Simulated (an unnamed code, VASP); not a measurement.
# AgCu2F3 at 2 levels of theory: results, times and hardware

The system is a crystal of composition AgCu2F3. A relaxation of cell and atoms at the r²SCAN+rVV10 level (6 atoms, 10×10×10 k mesh) took 7.1 min in the unnamed code, on 2 threads of an AMD EPYC 7R13 (Zen 3).

Starting cell: 6 atoms, space group Imm2, edges of 6.020 Å, angles of 152.9°, 58.2° and 129.6°, 12.68 Å³ per atom. Relaxation of cell and atoms, run with the unnamed code. Further output: fields on a grid. Settings: plane waves to 500 eV with PAW; a 10×10×10 k mesh; no spin polarisation. r²SCAN+rVV10 took 7.1 min on 2 threads of an AMD EPYC 7R13 (Zen 3). Result: relaxed volume 12.58 Å³/atom, gap 0.05 eV.

The cell is the same as at the start above. Single point with forces and stress, run with VASP 6.6.1. Settings: plane waves to 600 eV with PAW (Ag, Cu, F); an 8×8×8 k mesh; no spin polarisation; PBEsol. Result: no gap, pressure 0.0 GPa, largest force 0.090 eV/Å.

The r²SCAN+rVV10 run was launched with `dft run input.yaml --threads 2 --pin off --max-ram 29491MiB --backend cpu --events-out ev --progress --plain --runs-dir out`.

Times are wall-clock times, each measured once on a shared host, where other jobs can slow it. The unnamed code was a development build of December 2026, and later builds may differ in speed. Gaps are read on the k mesh, which can miss the band edges. The results hold for the settings shown, and need not be converged.
